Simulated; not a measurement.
# SnNHO at 3 levels of theory: results, times and hardware

SnNHO (SMILES [NH]1[O][Sn]1) has 4 atoms, and is taken here as neutral and with spin multiplicity 3, which need not be its ground state. A run at the CCSD(T)/def2-TZVPP level (126 basis functions) needed 2.3 min, on 1 thread of an Arm Neoverse V1. Every run below took under five minutes.

Neighbour distances: Sn–O 2.25 Å, Sn–N 2.21 Å, N–O 1.30 Å, N–H 1.03 Å. Single points, run with an electronic-structure code. Settings: unrestricted; core potential. Each run used 1 thread of an Arm Neoverse V1.
- PBE0 (def2-TZVPD, 142 functions; also forces): 8.7 s; energy −344.71288 hartree, dipole 1.37 D
- CCSD(T) (def2-TZVPP, 126 functions; 6 frozen orbitals): 2.3 min; energy −343.96320 hartree, correlation energy −0.73752 hartree

No cost ratio is given, since the runs differ in settings.

Another geometry was used too. Neighbour distances: Sn–O 2.27 Å, Sn–N 2.20 Å, N–O 1.33 Å, N–H 1.02 Å. Single point, computed with an electronic-structure code. Settings: def2-SVP (59 functions); unrestricted; no search from other starts; core potential. r²SCAN-D4 took 2.6 s on 1 thread of an Arm Neoverse V1. Result: energy −344.69735 hartree.

The CCSD(T)/def2-TZVPP run was launched with `dft run input.yaml --threads 1 --pin off --max-ram 2610MiB --events-out events.jsonl --progress --plain --runs-dir runs`.

Each time is the wall time of a single run on a shared host, where other jobs can slow it. The times of the program are those of a development build of December 2026. Unless noted, its times include a search for a lower state from other starts. Results belong to these settings; their convergence is not shown here.
